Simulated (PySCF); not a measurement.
# C5H8O2 at 2 levels of theory: results, times and hardware

C5H8O2 (SMILES CC1CC(=O)CO1) has 15 atoms, and is taken here as neutral and with spin multiplicity 1. A TDDFT calculation at the PBE0/def2-SVPD level (210 basis functions) took 25 s in PySCF, on 1 thread of an Arm Neoverse V2. Every run below took under a minute.

Neighbour distances: C–O 1.20 to 1.43 Å, C–C 1.51 to 1.53 Å, C–H 1.09 to 1.10 Å. TDDFT calculations with polarisability, run with PySCF 2.14.0 (with in-house routines). Settings: density fitting. Each one ran with 1 thread of an Arm Neoverse V2.

| Method | Basis | Lowest singlet excitation (eV) | HOMO–LUMO gap (eV) | Wall time | Notes |
| --- | --- | --- | --- | --- | --- |
| PBE0 | def2-SVPD (210 functions) | 4.25 | 6.41 | 25 s | 6 singlets and 2 triplets |
| mPW1PW91 | pcSseg-0 (79 functions) | 4.29 | 6.42 | 6.8 s | 6 singlets and 2 triplets; Tamm–Dancoff; continuum solvent, chloroform |

No ratio is drawn from the two times, since the runs differ in settings.

Times are wall-clock times, each measured once on a shared host, where other jobs can slow it. The results hold for the settings shown, and need not be converged.
